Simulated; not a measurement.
Fe2S: results and run times by method

Fe2S has 3 atoms, and is taken here as neutral and with spin multiplicity 3, which need not be its ground state. A run at the RPA@PBE/def2-TZVP level (127 basis functions) needed 12 s, on 4 threads of an AMD EPYC 7B13 (Zen 3), building on an earlier run. Every run below took under five minutes.

Neighbour distances: Fe–Fe 2.47 Å, Fe–S 2.14 to 2.18 Å. Single points, run with an electronic-structure code. Settings: unrestricted. Each one ran with 4 threads of an AMD EPYC 7B13 (Zen 3).

Method     Basis                      Energy (hartree)  Correlation energy (hartree)  Wall time  Notes
PBE-D4     def2-TZVP (127 functions)  −2925.01790       –                             11 s       no search from other starts; started from an earlier run
revPBE-D4  def2-TZVP (127 functions)  −2925.39083       –                             23 s       no search from other starts; started from an earlier run
r²SCAN-D4  def2-TZVP (127 functions)  −2925.58116       –                             14 s       no search from other starts; started from an earlier run
HF         STO-3G (45 functions)      −2890.97304       –                             1.8 s      no search from other starts
LC-ωPBE    def2-TZVP (127 functions)  −2925.10412       –                             23 s       no search from other starts; started from an earlier run
PBE0-D4    def2-TZVP (127 functions)  −2925.04495       –                             99 s       started from an earlier run
ωB97X-V    def2-TZVP (127 functions)  −2925.24519       –                             76 s       no search from other starts; started from an earlier run
B2PLYP     def2-TZVP (127 functions)  −2925.07048       –                             27 s       15 frozen orbitals; no search from other starts; started from an earlier run
RPA@PBE    def2-TZVP (127 functions)  −2923.85553       −1.84292                      12 s       15 frozen orbitals; no search from other starts; started from an earlier run

No ratio to PBE-D4/def2-TZVP is drawn for the higher levels, because of different settings or a start from an earlier run. ⟨S²⟩ of the unrestricted determinant reaches 7.92, against 2.00 for a pure spin state.

The RPA@PBE/def2-TZVP run was launched with:
    dft run in.yaml --threads 4 --pin off --events-out ev --progress --plain --max-ram 3916MiB

Times are wall-clock times, each measured once on a shared host, where other jobs can slow it. The program was a development build of December 2026, and later builds may differ in speed. Unless noted, its times include a search for a lower state from other starts. Results belong to these settings; their convergence is not shown here.
